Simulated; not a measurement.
# What PBE and CCSD(T) cost for C2H5BO

C2H5BO has 9 atoms, and is taken here as neutral and with spin multiplicity 1. A run at the CCSD(T)/def2-TZVPP level (194 basis functions) finished in 65 s, on 2 threads of an Arm Neoverse V2.

Neighbour distances include: C–O 1.31 Å, B–C 1.46 to 1.50 Å, O–H 0.97 Å, C–H 1.09 Å. Single points, computed with an electronic-structure code. Settings: def2-TZVPP (194 functions). Each one ran with 2 threads of an Arm Neoverse V2.

| Method | Energy (hartree) | Correlation energy (hartree) | HOMO–LUMO gap (eV) | Wall time | Notes |
| --- | --- | --- | --- | --- | --- |
| PBE-D4 | −179.07661 | – | – | 2.7 s |  |
| r²SCAN-D4 | −179.19572 | – | – | 4.6 s |  |
| B3LYP-D4 | −179.31845 | – | – | 4.2 s |  |
| PBE0-D4 | −179.08370 | – | 4.16 | 3.4 s |  |
| ωB97M-V | −179.21321 | – | – | 9.0 s |  |
| CCSD(T) | −178.92173 | −0.73856 | – | 65 s | 4 frozen orbitals |

At the same numerical settings on the same kind of machine, r²SCAN-D4 took about 1.7 times as long as PBE-D4, ωB97M-V about 3.4 times and CCSD(T) about 24 times.

The CCSD(T) run was launched with `dft run in.yaml --threads 2 --pin off --events-out ev --progress --plain --max-ram 4352MiB`.

Times are wall-clock times, each measured once on a shared host, where other jobs can slow it. The program was a development build of December 2026, and later builds may differ in speed. Unless noted, its times include a search for a lower state from other starts. Results belong to these settings; their convergence is not shown here.
